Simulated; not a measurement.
# CH3Mo: results and run times by method

CH3Mo has 5 atoms, and is taken here with a charge of +1 and with spin multiplicity 7, which need not be its ground state. A run at the CCSDT(Q)/def2-SVP level (60 basis functions) finished in 26 s, on one NVIDIA H100 GPU and 2 threads of an AMD EPYC 7R13 (Zen 3). Every run below took under a minute.

Neighbour distances: Mo–C 2.50 Å, C–H 1.09 Å. Single points, run with an electronic-structure code. Settings: def2-SVP (60 functions); unrestricted; core potential.

| Method | Energy (hartree) | Correlation energy (hartree) | Wall time | Hardware | Notes |
| --- | --- | --- | --- | --- | --- |
| PBE | −107.60617 | – | 1.7 s | 1 thread, AMD EPYC 7R13 (Zen 3) |  |
| r²SCAN | −107.67393 | – | 3.4 s | 1 thread, AMD EPYC 7R13 (Zen 3) | also forces |
| HF | −106.86103 | – | 0.77 s | 1 thread, AMD EPYC 7R13 (Zen 3) |  |
| B3LYP | −107.67563 | – | 2.3 s | 1 thread, AMD EPYC 7R13 (Zen 3) |  |
| r²SCAN0 | −107.63874 | – | 4.2 s | 1 thread, AMD EPYC 7R13 (Zen 3) |  |
| ωB97M-V | −107.53454 | – | 11 s | 1 thread, AMD EPYC 7R13 (Zen 3) | also forces |
| B2PLYP | −107.42122 | – | 2.6 s | 1 thread, AMD EPYC 7R13 (Zen 3) | 5 frozen orbitals |
| RPA@PBE | −107.19181 | −0.34880 | 2.9 s | 1 thread, AMD EPYC 7R13 (Zen 3) | 5 frozen orbitals |
| CCSD(T) | −107.06750 | −0.20647 | 14 s | 1 thread, AMD EPYC 7R13 (Zen 3) | 5 frozen orbitals; also forces |
| CCSDT(Q) | −107.06820 | −0.20717 | 26 s | 1 × NVIDIA H100 + 2 threads, AMD EPYC 7R13 (Zen 3) | 5 frozen orbitals |

No ratio to PBE is drawn for the higher levels, because of different hardware or settings or searches for a lower state. CCSDT(Q) lies 0.70 millihartree below CCSD(T). A busy host probably lengthened the run of CCSDT(Q).

The CCSDT(Q) run was launched with `dft run in.yaml --threads 2 --pin off --events-out ev --progress --plain --max-ram 24576MiB --backend cuda --devices 0, --max-vram 18GiB`.

Times are wall-clock times, each measured once on a host shared with other jobs, which makes it rough. Other jobs may have used the GPU too. The times of the program are those of a development build of December 2026. Unless noted, its times include a search for a lower state from other starts. Results belong to these settings; their convergence is not shown here.
